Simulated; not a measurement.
# Ti2RuC3 at 2 levels of theory: results, times and hardware

The system is a crystal of composition Ti2RuC3. A run at the r²SCAN level (12 atoms, 6×10×4 k mesh) needed 5.1 min, on 1 thread of an Intel Xeon at 2.7 GHz.

Cell: 12 atoms, space group P2_1/m, edges of 5.282, 3.146 and 7.286 Å, angles of 90°, 90.8° and 90°, 10.09 Å³ per atom. Single points with forces, stress, bands on a path, DOS, populations and fields on a grid, run with an electronic-structure code. Settings: a 6×10×4 k mesh; no spin polarisation. Each one ran with 1 thread of an Intel Xeon at 2.7 GHz.
- PBE (plane waves to 420 eV with PAW): 3.8 min; no gap, pressure 0.0 GPa, largest force 0.003 eV/Å
- r²SCAN (plane waves to 500 eV with PAW): 5.1 min; no gap, pressure −1.9 GPa, largest force 0.229 eV/Å

No ratio is drawn from the two times, since the runs differ in settings.

The r²SCAN run was launched with `dft run input.yaml --threads 1 --pin off --max-ram 2560MiB --backend cpu --events-out ev --progress --plain --runs-dir out`.

Each time is the wall time of a single run on a host shared with other jobs, which makes it rough. The times of the program are those of a development build of December 2026. The results hold for the settings shown, and need not be converged.
